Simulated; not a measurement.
# Timings for C3H7B2F2N: r²SCAN, CCSD(T) and more

C3H7B2F2N (SMILES CC#[N+][BH2-]CB(F)F) has 15 atoms, and is taken here as neutral and with spin multiplicity 1. A run at the CCSD(T)/def2-SVP level (147 basis functions) finished in 33 s, on 4 threads of an Arm Neoverse V2.

Neighbour distances include: B–F 1.34 to 1.35 Å, C–N 1.17 Å, C–C 1.45 Å, B–N 1.53 Å. Single points, computed with an electronic-structure code. Hardware for each run: 4 threads of an Arm Neoverse V2.

| Method | Basis | Energy (hartree) | Correlation energy (hartree) | Wall time | Notes |
| --- | --- | --- | --- | --- | --- |
| MP2 | def2-TZVPP (346 functions) | −422.07457 | −1.40567 | 7.2 s | 8 frozen orbitals |
| CCSD(T) | def2-SVP (147 functions) | −421.38129 | −1.20738 | 33 s | 8 frozen orbitals |

No cost ratio is given, since the runs differ in settings.

Another geometry was used too. Neighbour distances include: B–F 1.33 Å, C–N 1.15 Å, C–C 1.43 Å, B–N 1.47 Å. Single point, run with an electronic-structure code. Settings: def2-SVP (147 functions); no search from other starts. r²SCAN-D4 took 1.5 s on 4 threads of an Arm Neoverse V2. Result: energy −422.24822 hartree.

The CCSD(T)/def2-SVP run was launched with `dft run input.yaml --threads 4 --pin off --max-ram 7830MiB --events-out events.jsonl --progress --plain --runs-dir runs`.

Each time is the wall time of a single run on a shared host, where other jobs can slow it. The times of the program are those of a development build of December 2026. Unless noted, its times include a search for a lower state from other starts. The results hold for the settings shown, and need not be converged.
